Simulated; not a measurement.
# How long does r²SCAN take for Cs2PoI6?

The system is a crystal of composition Cs2PoI6. A run at the r²SCAN+rVV10 level (9 atoms, 4×4×4 k mesh) needed 29 s, on 4 threads of an Arm Neoverse V1. Every run below took under a minute.

Cell: 9 atoms, space group Fm-3m, edges of 8.337 Å, angles of 60°, 45.52 Å³ per atom. Single points with forces and stress, computed with an electronic-structure code. Settings: plane waves to 600 eV with PAW; a 4×4×4 k mesh; no spin polarisation. Each one ran with 4 threads of an Arm Neoverse V1.

| Method | Gap (eV) | Pressure (GPa) | Largest force (eV/Å) | Wall time | Notes |
| --- | --- | --- | --- | --- | --- |
| PBE | 2.21 | 4.1 | 1.693 | 14 s | also fields on a grid |
| r²SCAN+rVV10 | 2.50 | 3.0 | 1.684 | 29 s |  |

No ratio is drawn from the two times, since the runs differ in settings. From PBE to r²SCAN+rVV10 the gap goes from 2.21 to 2.50 eV. The forces show that the atoms are well away from equilibrium.

The r²SCAN+rVV10 run was launched with `dft run input.yaml --threads 4 --pin off --max-ram 10240MiB --backend cpu --events-out ev --progress --plain --runs-dir out`.

Times are wall-clock times, each measured once on a shared host, where other jobs can slow it. The program was a development build of December 2026, and later builds may differ in speed. Gaps are read on the k mesh, which can miss the band edges. The results hold for the settings shown, and need not be converged.
